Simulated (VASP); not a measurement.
# The cost of calculations on Pt4Se8

The system is a slab of composition Pt4Se8. A run at the r²SCAN level (12 atoms, 12×12×1 k mesh) finished in 3.1 h in VASP, with 1 MPI rank on an Intel Xeon.

Cell: 12 atoms, edges of 3.754, 3.754 and 60.061 Å, angles of 90°, 90° and 120°. Single points with forces and stress, run with VASP 6.6.1. Settings: plane waves to 520 eV with PAW (Pt, Se); a 12×12×1 k mesh; no spin polarisation.
- LDA: 22 min with 1 MPI rank on an Intel Xeon Platinum 8488C (Sapphire Rapids); no gap, largest force 0.530 eV/Å
- PBE-D3(BJ): 26 min with 1 MPI rank on an Intel Xeon; no gap, largest force 0.006 eV/Å
- r²SCAN: 3.1 h with 1 MPI rank on an Intel Xeon; no gap, largest force 0.278 eV/Å

No ratio to PBE-D3(BJ) is drawn for r²SCAN, since the runs differ in settings. The time of r²SCAN includes a first step with PBE, which took 15 min.

Each step of the r²SCAN run was launched with `mpirun -np 1 vasp_std > vasp.out`.

Times are wall-clock times, each measured once on a shared host, where other jobs can slow it. The results hold for the settings shown, and need not be converged.
